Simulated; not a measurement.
# C3H2F: results and run times by method

C3H2F has 6 atoms, and is taken here with a charge of +1 and with spin multiplicity 1. A run at the CCSD(T)/def2-TZVPP level (152 basis functions) needed 6.0 s, on 2 threads of an Intel Xeon 6975P-C (Granite Rapids). Every run below took under five minutes.

Neighbour distances: C–F 1.17 Å, C–C 1.21 Å, C–H 1.07 Å. No bond of normal length joins C2H2 and CF, which come within 14.01 Å. Single points, run with an electronic-structure code. Settings: def2-TZVPP (152 functions). Each one ran with 2 threads of an Intel Xeon 6975P-C (Granite Rapids).
- PBE-D4: 4.9 s; energy −214.64305 hartree
- r²SCAN-D4: 70 s; energy −214.76568 hartree
- B3LYP-D4: 30 s; energy −214.88077 hartree
- PBE0-D4: 44 s; energy −214.62352 hartree, HOMO–LUMO gap 0.24 eV
- ωB97M-V: 1.7 s; energy −214.79850 hartree
- CCSD(T) (4 frozen orbitals): 6.0 s; energy −214.46854 hartree, correlation energy −0.71219 hartree

With matching settings and hardware, r²SCAN-D4 took about 14 times as long as PBE-D4, ωB97M-V about 0.35 times and CCSD(T) about 1.2 times. A ratio under one can come from fewer iterations or a quieter host.

The CCSD(T) run was launched with `dft run in.yaml --threads 2 --pin off --events-out ev --progress --plain --max-ram 4352MiB`.

Times are wall-clock times, each measured once on a shared host, where other jobs can slow it. The program was a development build of December 2026, and later builds may differ in speed. Unless noted, its times include a search for a lower state from other starts. Results belong to these settings; their convergence is not shown here.
